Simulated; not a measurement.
How long does HSE06 take for Ga47O71?

The system is a supercell of composition Ga47O71 with a charge of +1 per cell. A run at the HSE06 level (118 atoms, 1×1×1 shifted k mesh) finished in 3.0 min, on one NVIDIA GB300 GPU and 8 threads of an Arm Neoverse V2. Every run below took under five minutes.

Cell: 118 atoms, edges of 12.277, 9.142 and 11.621 Å, angles of 90°, 103.7° and 90°, 10.74 Å³ per atom. Single point with forces, populations and analysis of states, run with an electronic-structure code. Settings: plane waves to 420 eV with PAW; a 1×1×1 shifted k mesh; spin-polarised; symmetry off. HSE06 took 3.0 min on one NVIDIA GB300 GPU and 8 threads of an Arm Neoverse V2. Result: gap 1.50 eV, largest force 1.210 eV/Å, net moment 2.00 μB.

The forces show that the atoms are well away from equilibrium.

Starting cell: 118 atoms, edges of 12.277, 9.142 and 11.621 Å, angles of 90°, 103.7° and 90°, 10.74 Å³ per atom. Its atoms' positions may differ from those above. Relaxation of the atoms, run with an electronic-structure code. Further output: populations. Settings: plane waves to 420 eV with PAW; a 1×1×1 shifted k mesh; spin-polarised; symmetry off. PBEsol took 29 s on one NVIDIA GB300 GPU and 8 threads of an Arm Neoverse V2. Result: gap 0.22 eV, net moment 2.00 μB.

The HSE06 run was launched with:
    dft run in.yaml --threads 8 --pin off --max-ram 118750MiB --runs-dir r --events-out ev --progress --plain --backend cuda --devices 0,

Times are wall-clock times, each measured once on a host shared with other jobs, which makes it rough. Other jobs may have used the GPU too. The times of the program are those of a development build of December 2026. With spin, its times can include a search for a lower state. Gaps lie between the cell's highest filled and lowest empty level on the k mesh. The results hold for the settings shown, and need not be converged.
